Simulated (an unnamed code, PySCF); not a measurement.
# C5H5ClN2 at 4 levels of theory: results, times and hardware

C5H5ClN2 (SMILES Cc1nccc(Cl)n1) has 13 atoms, and is taken here as neutral and with spin multiplicity 1. A run at the CCSD(T)/def2-SVP level (141 basis functions) finished in 71 s in the unnamed code, on 2 threads of an Intel Xeon at 2.5 GHz (Skylake/Cascade Lake).

Neighbour distances: C–Cl 1.75 Å, C–N 1.31 to 1.35 Å, C–C 1.39 to 1.50 Å, C–H 1.09 to 1.10 Å. Single points, computed with the unnamed code. Hardware for each run: 2 threads of an Intel Xeon at 2.5 GHz (Skylake/Cascade Lake).

| Method | Basis | Energy (hartree) | Correlation energy (hartree) | Wall time | Notes |
| --- | --- | --- | --- | --- | --- |
| MP2 | def2-TZVPP (329 functions) | −762.14390 | −1.37053 | 41 s | 12 frozen orbitals |
| CCSD(T) | def2-SVP (141 functions) | −761.47300 | −1.19640 | 71 s | 12 frozen orbitals |

No cost ratio is given, since the runs differ in settings.

Another geometry was used too. Neighbour distances: C–Cl 1.72 Å, C–N 1.31 to 1.33 Å, C–C 1.39 to 1.49 Å, C–H 1.08 to 1.09 Å. Single point, run with PySCF 2.14.0 (with in-house routines). Settings: def2-SVP (141 functions); density fitting; continuum solvent, dichloromethane. B3LYP result: energy −762.89721 hartree, HOMO–LUMO gap 5.92 eV, dipole 1.83 D.

Another geometry was used too. Neighbour distances: C–Cl 1.72 Å, C–N 1.32 to 1.33 Å, C–C 1.39 to 1.49 Å, C–H 1.08 to 1.09 Å. Single point, run with the unnamed code. Settings: def2-SVP (141 functions); no search from other starts. r²SCAN-D4 took 5.4 s on 2 threads of an Intel Xeon at 2.5 GHz (Skylake/Cascade Lake). Result: energy −762.68124 hartree, HOMO–LUMO gap 4.19 eV.

The CCSD(T)/def2-SVP run was launched with `dft run input.yaml --threads 2 --pin off --max-ram 5220MiB --events-out events.jsonl --progress --plain --runs-dir runs`.

Each time is the wall time of a single run on a host shared with other jobs, which makes it rough. The unnamed code was a development build of December 2026, and later builds may differ in speed. Unless noted, its times include a search for a lower state from other starts. The results hold for the settings shown, and need not be converged.
